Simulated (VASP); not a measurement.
# How long does r²SCAN take for Sb3Se?

The system is a crystal of composition Sb3Se. A run at the r²SCAN level (4 atoms, 7×7×7 k mesh) finished in 2.1 min in VASP, with 1 MPI rank on an Intel Xeon (Emerald Rapids).

Starting cell: 4 atoms, space group Pm-3m, edges of 4.751 Å, angles of 90°, 26.81 Å³ per atom. Relaxation of cell and atoms, computed with VASP 6.6.1. Settings: plane waves to 600 eV with PAW (Sb, Se); a 10×10×10 k mesh; no spin polarisation. PBE took 3.2 min with 1 MPI rank on an AMD EPYC 7R43 (Zen 3). Result: relaxed volume 25.69 Å³/atom, no gap.

Another cell: 4 atoms, space group Pm-3m, edges of 4.719 Å, angles of 90°, 26.27 Å³ per atom. Single point with fields on a grid, run with VASP 6.6.1. Settings: plane waves to 550 eV with PAW (Sb, Se); a 7×7×7 k mesh; no spin polarisation. r²SCAN took 2.1 min with 1 MPI rank on an Intel Xeon (Emerald Rapids). Result: no gap, pressure −1.7 GPa.

The time of r²SCAN includes a first step with PBE, which took 33 s.

Each step of the r²SCAN run was launched with `mpirun -np 1 vasp_std > vasp.out`.

Each time is the wall time of a single run on a shared host, where other jobs can slow it. Results belong to these settings; their convergence is not shown here.
